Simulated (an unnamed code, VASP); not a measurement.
Ag6Cl6: results and run times by method

The system is a slab of composition Ag6Cl6. A run at the HSE06 level (12 atoms, 4×4×1 k mesh) finished in 15 s in the unnamed code, on one NVIDIA GB300 GPU and 8 threads of an Arm Neoverse V2.

Cell: 12 atoms, edges of 3.852, 3.852 and 26.619 Å, angles of 90°. Single points with forces, populations and analysis of states, computed with the unnamed code. Settings: a 4×4×1 k mesh; no spin polarisation. Each run used one NVIDIA GB300 GPU and 8 threads of an Arm Neoverse V2.

Method  Basis        Gap (eV)  Largest force (eV/Å)  Wall time
r²SCAN  PAW, 500 eV  1.56      0.166                 2.7 s
HSE06   PAW, 420 eV  2.49      0.217                 15 s

No cost ratio is given, since the runs differ in settings.

The cell is the same as above. Single points with forces and stress, computed with VASP 6.6.1. Settings: plane waves to 520 eV with PAW (Ag, Cl); no spin polarisation.

Method  k mesh  Gap (eV)  Largest force (eV/Å)  Hardware                                               Notes
PBEsol  6×6×1   0.85      0.010                 1 MPI rank, Intel Xeon Platinum 8259CL (Cascade Lake)  also fields on a grid
r²SCAN  4×4×1   1.51      0.170                 1 MPI rank, AMD EPYC 9R45 (Zen 5)

The HSE06 run was launched with:
    dft run in.yaml --threads 8 --pin off --max-ram 118750MiB --runs-dir r --events-out ev --progress --plain --backend cuda --devices 0,

Each time is the wall time of a single run on a host shared with other jobs, which makes it rough. Other jobs may have used the GPU too. The times of the unnamed code are those of a development build of December 2026. Gaps lie between the cell's highest filled and lowest empty level on the k mesh. Results belong to these settings; their convergence is not shown here.
